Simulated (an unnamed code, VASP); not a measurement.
# What PBE and G₀W₀+BSE@PBE cost for KF

The system is a crystal of composition KF. A run at the G₀W₀+BSE@PBE level (2 atoms, 5×5×5 k mesh) took 5.8 min in VASP, with 1 MPI rank on an Intel Xeon Platinum 8259CL (Cascade Lake).

Cell: 2 atoms, space group Pm-3m, edges of 3.179 Å, angles of 90°, 16.06 Å³ per atom. Single points, computed with the unnamed code. Settings: no spin polarisation.

| Method | Basis | k mesh | Gap (eV) | Pressure (GPa) | Correlation energy (eV/atom) | Notes |
| --- | --- | --- | --- | --- | --- | --- |
| PBE | PAW, 420 eV | 6×6×6 | 6.82 | 2.9 | – | also forces and stress |
| r²SCAN | PAW, 500 eV | 6×6×6 | 7.72 | 0.0 | – | also forces and stress |
| HF | PAW, 420 eV | 6×6×6 | 18.83 | 3.4 | – | also forces, stress and bands on a path |
| HSE06 | PAW, 420 eV | 6×6×6 | 8.92 | 1.6 | – | also forces, stress, bands on a path and fields on a grid |
| PBE0 | PAW, 420 eV | 6×6×6 | 9.68 | 1.5 | – | also forces, stress and bands on a path |
| RPA@PBE | norm-conserving potentials, 1320 eV | 4×4×4 | – | – | −13.138 | response to 268 eV, extrapolated; also fields on a grid |
| G₀W₀@HSE06 | PAW, 420 eV | 6×6×6 | 11.24 | – | – | 176 empty bands; screening to 180 eV; contour deformation |
| G₀W₀@LDA | PAW, 420 eV | 4×4×4 | 10.24 | – | – | 120 empty bands; screening to 140 eV; contour deformation |
| G₀W₀@PBE | PAW, 420 eV | 6×6×6 | 10.31 | – | – | 176 empty bands; screening to 180 eV; contour deformation |

From PBE to HSE06 the gap goes from 6.82 to 8.92 eV. The 11.24 eV of G₀W₀@HSE06 is a quasiparticle gap; its starting point has 8.92 eV.

Another cell: 2 atoms, space group Pm-3m, edges of 3.259 Å, angles of 90°, 17.30 Å³ per atom. Single points, computed with VASP 6.6.1.

| Method | Basis | k mesh | Gap (eV) | Lowest direct exciton (eV) | Pressure (GPa) | Wall time | Hardware | Notes |
| --- | --- | --- | --- | --- | --- | --- | --- | --- |
| PBE | PAW (F, K_sv), 520 eV | 5×5×5 | 6.29 | – | 0.0 | 2.5 s | 1 MPI rank, Intel Xeon 6975P-C (Granite Rapids) | no spin polarisation |
| r²SCAN | PAW (F, K_sv), 520 eV | 6×6×6 | 7.15 | – | −2.7 | 14 s | 1 MPI rank, Intel Xeon 6975P-C (Granite Rapids) | no spin polarisation; also fields on a grid |
| HF-D3(BJ) | PAW (F, K_sv), 520 eV | 4×4×4 | 18.08 | – | −8.3 | 27 min | 1 MPI rank, Intel Xeon | spin-polarised; symmetry off; also populations |
| B3LYP | PAW (F, K_sv), 520 eV | 5×5×5 | 8.61 | – | −0.5 | 3.4 min | 1 MPI rank, Intel Xeon 6975P-C (Granite Rapids) | no spin polarisation |
| G₀W₀@PBE | PAW (F_GW, K_sv_GW), 600 eV | 4×4×4 | 9.74 | – | – | 47 s | 4 MPI ranks, Intel Xeon Platinum 8488C (Sapphire Rapids) | 164 bands; screening to 160 eV; PRECFOCK = Fast; no spin polarisation |
| evGW₀@PBE | PAW (F_GW, K_sv_GW), 500 eV | 5×5×5 | 10.59 | – | – | 37 min | 1 MPI rank, Intel Xeon Platinum 8375C (Ice Lake) | 230 bands; screening to 200 eV; 4 iterations; PRECFOCK = Fast; no spin polarisation |
| G₀W₀+BSE@PBE | PAW (F_GW, K_sv_GW), 500 eV | 5×5×5 | 9.78 | 8.32 | – | 5.8 min | 1 MPI rank, Intel Xeon Platinum 8259CL (Cascade Lake) | 222 bands; screening to 150 eV; BSE over 3 filled and 4 empty bands; PRECFOCK = Fast in GW; no spin polarisation |

No ratio to PBE is drawn for the higher levels, because of different hardware or settings or a very short run. The gap is 2.32 eV wider with B3LYP than with PBE. The 9.74 eV of G₀W₀@PBE is a quasiparticle gap; its starting point has 6.26 eV. The exciton of G₀W₀+BSE@PBE is to be compared with that run's direct quasiparticle gap of 9.81 eV. The times of r²SCAN, HF-D3(BJ) and B3LYP include a first step with PBE, which took 2.9 s, 13 s and 2.6 s. Of the 5.8 min for G₀W₀+BSE@PBE, the GW step itself took 4.7 min and the BSE step took 32 s.

Starting cell: 2 atoms, space group Pm-3m, edges of 3.179 Å, angles of 90°, 16.06 Å³ per atom. Relaxation of cell and atoms, run with the unnamed code. Settings: plane waves to 420 eV with PAW; a 6×6×6 k mesh; no spin polarisation; HSE06. Result: relaxed volume 16.70 Å³/atom, gap 8.60 eV.

Starting cell: 2 atoms, space group Pm-3m, edges of 3.259 Å, angles of 90°, 17.30 Å³ per atom. Relaxations of cell and atoms, computed with VASP 6.6.1. Settings: plane waves to 600 eV with PAW (F, K_sv); an 8×8×8 k mesh; no spin polarisation. Hardware for each run: 1 MPI rank on an AMD EPYC 9R45 (Zen 5).

| Method | Relaxed volume (Å³/atom) | Gap (eV) | Wall time |
| --- | --- | --- | --- |
| LDA | 14.70 | 7.18 | 22 s |
| r²SCAN | 16.05 | 7.74 | 2.1 min |

No ratio is drawn from the two times, because of possibly different numbers of steps. The cell relaxes to 16.05 Å³ per atom with r²SCAN, against 14.70 with LDA. The time of r²SCAN includes a first step with PBE, which took 7.7 s.

Each step of the G₀W₀+BSE@PBE run was launched with `mpirun -np 1 vasp_std > vasp.out`.

Times are wall-clock times, each measured once on a shared host, where other jobs can slow it. Gaps are read on the k mesh, which can miss the band edges. The results hold for the settings shown, and need not be converged.
